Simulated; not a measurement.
# CH3AlFIO: results and run times by method

CH3AlFIO has 8 atoms, and is taken here with a charge of −1 and with spin multiplicity 2. A run at the RPA@HF/def2-TZVPP level (227 basis functions) took 14 s, on 4 threads of an Arm Neoverse V1. Every run below took under a minute.

Neighbour distances include: Al–I 2.58 Å, Al–C 2.15 Å, C–F 1.28 Å, C–O 1.39 Å. The geometry need not be a minimum. Single point, computed with an electronic-structure code. Settings: def2-TZVPP (227 functions); restricted open-shell; core potential. RPA@HF (12 frozen orbitals) took 14 s on 4 threads of an Arm Neoverse V1. Result: energy −753.93091 hartree, correlation energy −1.34025 hartree.

Another geometry was used too. Neighbour distances include: Al–I 2.64 Å, Al–C 2.07 Å, C–F 1.29 Å, C–O 1.33 Å. The geometry need not be a minimum. Single point with forces, computed with an electronic-structure code. Settings: def2-TZVPP (227 functions); unrestricted; core potential. PBE0 took 6.5 s on 4 threads of an Arm Neoverse V1. Result: energy −754.93471 hartree.

The RPA@HF run was launched with `dft run in.yaml --threads 4 --pin off --events-out ev --progress --plain --max-ram 10444MiB`.

Times are wall-clock times, each measured once on a shared host, where other jobs can slow it. The program was a development build of December 2026, and later builds may differ in speed. Unless noted, its times include a search for a lower state from other starts. Results belong to these settings; their convergence is not shown here.
